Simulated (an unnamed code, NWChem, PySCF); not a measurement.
# What LDA and CCSD(T) cost for C4H6O2

C4H6O2 (SMILES C=CCC(=O)O) has 12 atoms, and is taken here as neutral and with spin multiplicity 1. A run at the CCSD(T)/def2-TZVPP level (270 basis functions) needed 4.4 min in the unnamed code, on 4 threads of an Arm Neoverse V1.

Neighbour distances: C–O 1.20 to 1.34 Å, C–C 1.32 to 1.51 Å, O–H 0.97 Å, C–H 1.08 to 1.10 Å. Single points, computed with the unnamed code. Each run used 4 threads of an Arm Neoverse V1.

| Method | Basis | Energy (hartree) | Correlation energy (hartree) | HOMO–LUMO gap (eV) | Dipole (D) | Wall time | Notes |
| --- | --- | --- | --- | --- | --- | --- | --- |
| LDA | def2-TZVPP (270 functions) | −304.08725 | – | 5.39 | – | 1.3 s |  |
| BLYP-D4 | def2-TZVPP (270 functions) | −306.53288 | – | 5.43 | – | 2.1 s |  |
| B97M-V | def2-TZVPP (270 functions) | −306.56573 | – | 6.09 | – | 9.5 s |  |
| r²SCAN-D4 | def2-TZVPP (270 functions) | −306.44080 | – | 5.98 | 1.64 | 4.8 s | also forces |
| HSE06-D4 | def2-TZVPP (270 functions) | −306.24686 | – | 7.02 | – | 3.3 s |  |
| PBE0-D4 | def2-TZVPP (270 functions) | −306.26307 | – | 7.81 | – | 3.0 s |  |
| r²SCANh-D4 | def2-TZVPP (270 functions) | −306.42364 | – | 6.86 | – | 4.8 s |  |
| PBE-QIDH | def2-TZVPP (270 functions) | −306.20879 | – | – | – | 6.5 s | 6 frozen orbitals |
| MP2 | def2-QZVPP (522 functions) | −306.02111 | −1.18951 | – | – | 28 s | 6 frozen orbitals |
| RPA@PBE | def2-TZVPP (270 functions) | −306.50826 | −1.75613 | – | – | 6.0 s | 6 frozen orbitals |
| CCSD(T) | def2-TZVPP (270 functions) | −306.00702 | −1.18903 | – | – | 4.4 min | 6 frozen orbitals |

With matching settings and hardware, PBE-QIDH/def2-TZVPP took about 5.0 times as long as LDA/def2-TZVPP, RPA@PBE/def2-TZVPP about 4.6 times and CCSD(T)/def2-TZVPP about 200 times. No ratio to LDA/def2-TZVPP is drawn for r²SCAN-D4/def2-TZVPP or MP2/def2-QZVPP, since the runs differ in settings.

Neighbour distances: C–O 1.20 to 1.34 Å, C–C 1.32 to 1.51 Å, O–H 0.97 Å, C–H 1.08 to 1.10 Å. Single points with forces, computed with NWChem 7.3.0.

| Method | Basis | Energy (hartree) | Correlation energy (hartree) | HOMO–LUMO gap (eV) | Dipole (D) | Hardware | Notes |
| --- | --- | --- | --- | --- | --- | --- | --- |
| SVWN5 | def2-SVP (114 functions) | −303.74236 | – | 5.47 | 1.54 | 1 thread, AMD EPYC 9R45 (Zen 5) |  |
| HF | def2-SVP (114 functions) | −304.46111 | – | 14.59 | 1.73 | 1 thread, AMD EPYC 9R45 (Zen 5) |  |
| PBE0 | def2-SVP (114 functions) | −305.90693 | – | 7.95 | 1.56 | 1 thread, AMD EPYC 9R45 (Zen 5) |  |
| MP2 | 6-31G (66 functions) | −305.14362 | −0.59702 | – | – | 1 thread, AMD EPYC 9R14 (Zen 4) | 6 frozen orbitals |

Another geometry was used too. Neighbour distances: C–O 1.20 to 1.34 Å, C–C 1.32 to 1.51 Å, O–H 0.97 Å, C–H 1.08 to 1.09 Å. TDDFT calculations with polarisability, run with PySCF 2.14.0 (with in-house routines). Settings: density fitting.

| Method | Basis | Lowest singlet excitation (eV) | HOMO–LUMO gap (eV) | Hardware | Notes |
| --- | --- | --- | --- | --- | --- |
| BP86 | 6-311G** (144 functions) | 5.20 | 4.98 | 1 thread, Arm Neoverse N1 | 3 singlets |
| PBE0 | def2-SVPD (174 functions) | 5.72 | 7.35 | 1 thread, Arm Neoverse V1 | 6 singlets and 2 triplets; also fields on a grid |

The CCSD(T)/def2-TZVPP run was launched with `dft run in.yaml --threads 4 --pin off --events-out ev --progress --plain --max-ram 10444MiB`.

Each time is the wall time of a single run on a shared host, where other jobs can slow it. The times of the unnamed code are those of a development build of December 2026. Unless noted, its times include a search for a lower state from other starts. Results belong to these settings; their convergence is not shown here.
